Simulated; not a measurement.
# How long does r²SCAN take for CH6InSi2?

CH6InSi2 (SMILES [CH3][In+][SiH]=[SiH2]) has 10 atoms, and is taken here with a charge of +1 and with spin multiplicity 1. A run at the r²SCAN-D4/def2-SVP level (106 basis functions) took 2.0 s, on 2 threads of an Intel Xeon Platinum 8259CL (Cascade Lake).

Neighbour distances include: In–Si 2.83 Å, In–C 2.35 Å, Si–Si 2.33 Å, Si–H 1.48 to 1.53 Å. Single points, run with an electronic-structure code. Hardware for each run: 2 threads of an Intel Xeon Platinum 8259CL (Cascade Lake).
- r²SCAN-D4 (def2-SVP, 106 functions; no search from other starts; core potential): 2.0 s; energy −810.28859 hartree, HOMO–LUMO gap 2.26 eV
- HF (STO-3G, 56 functions): 0.75 s; energy −6294.76109 hartree

No ratio is drawn from the two times, since the runs differ in settings.

The r²SCAN-D4/def2-SVP run was launched with `dft run input.yaml --threads 2 --pin off --max-ram 4350MiB --events-out events.jsonl --progress --plain --runs-dir runs`.

Each time is the wall time of a single run on a host shared with other jobs, which makes it rough. The times of the program are those of a development build of December 2026. Unless noted, its times include a search for a lower state from other starts. The results hold for the settings shown, and need not be converged.
